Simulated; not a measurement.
# CH5AsOSi: results and run times by method

CH5AsOSi (SMILES C1O[SiH2][AsH]1) has 9 atoms, and is taken here as neutral and with spin multiplicity 1. A run at the CCSD(T)/def2-TZVPP level (222 basis functions) finished in 2.9 min, on 4 threads of an Arm Neoverse N1. Every run below took under five minutes.

Neighbour distances include: Si–As 2.36 Å, C–As 2.04 Å, Si–O 1.66 Å, C–O 1.43 Å. Single points, run with an electronic-structure code. Each one ran with 4 threads of an Arm Neoverse N1.

| Method | Basis | Energy (hartree) | Correlation energy (hartree) | HOMO–LUMO gap (eV) | Dipole (D) | Wall time | Notes |
| --- | --- | --- | --- | --- | --- | --- | --- |
| PBE-D4 | def2-TZVPP (222 functions) | −2641.16006 | – | 4.75 | 0.50 | 3.6 s | also forces |
| r²SCAN-D4 | def2-TZVPP (222 functions) | −2641.67937 | – | 5.28 | 0.42 | 8.0 s | also forces |
| PBE0-D4 | def2-TZVPP (222 functions) | −2641.25785 | – | 6.74 | – | 5.5 s |  |
| ωB97M-V | def2-TZVPP (222 functions) | −2641.58043 | – | 10.60 | 0.58 | 18 s | also forces |
| ωB97X-V | def2-TZVPP (222 functions) | −2641.48538 | – | 11.00 | – | 12 s |  |
| B2PLYP | def2-TZVPP (222 functions) | −2641.19355 | – | – | – | 8.0 s | 16 frozen orbitals |
| MP2 | def2-QZVPP (423 functions) | −2640.01695 | −1.11584 | – | – | 29 s | 16 frozen orbitals |
| CCSD(T) | def2-TZVPP (222 functions) | −2639.69872 | −0.85709 | – | – | 2.9 min | 16 frozen orbitals |

With matching settings and hardware, r²SCAN-D4/def2-TZVPP took about 2.2 times as long as PBE-D4/def2-TZVPP, and ωB97M-V/def2-TZVPP about 4.9 times. No ratio to PBE-D4/def2-TZVPP is drawn for the other higher levels, since the runs differ in settings.

The CCSD(T)/def2-TZVPP run was launched with `dft run in.yaml --threads 4 --pin off --events-out ev --progress --plain --max-ram 10444MiB`.

Times are wall-clock times, each measured once on a host shared with other jobs, which makes it rough. The program was a development build of December 2026, and later builds may differ in speed. Unless noted, its times include a search for a lower state from other starts. Results belong to these settings; their convergence is not shown here.
